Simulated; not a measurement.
# Timings for CH6SSn: PBE, PBE0 and more

CH6SSn has 9 atoms, and is taken here as neutral and with spin multiplicity 3, which need not be its ground state. A run at the PBE0-D4/def2-TZVP level (154 basis functions) finished in 5.0 s, on 4 threads of an Intel Xeon Platinum 8259CL (Cascade Lake). Every run below took under ten seconds.

Neighbour distances: Sn–S 2.43 Å, C–S 1.83 Å, Sn–H 1.71 to 1.72 Å, C–H 1.10 Å. Single points, run with an electronic-structure code. Settings: def2-TZVP (154 functions); unrestricted; no search from other starts; core potential. Hardware for each run: 4 threads of an Intel Xeon Platinum 8259CL (Cascade Lake).

| Method | Energy (hartree) | Wall time | Notes |
| --- | --- | --- | --- |
| PBE-D4 | −653.83798 | 2.5 s | started from an earlier run |
| r²SCAN-D4 | −654.09472 | 5.5 s | started from an earlier run |
| PBE0-D4 | −653.88486 | 5.0 s |  |

No ratio to PBE-D4 is drawn for r²SCAN-D4 or PBE0-D4, because of different settings or a start from an earlier run.

The PBE0-D4 run was launched with `dft run in.yaml --threads 4 --pin off --events-out ev --progress --plain --max-ram 3916MiB`.

Each time is the wall time of a single run on a host shared with other jobs, which makes it rough. The times of the program are those of a development build of December 2026. Results belong to these settings; their convergence is not shown here.
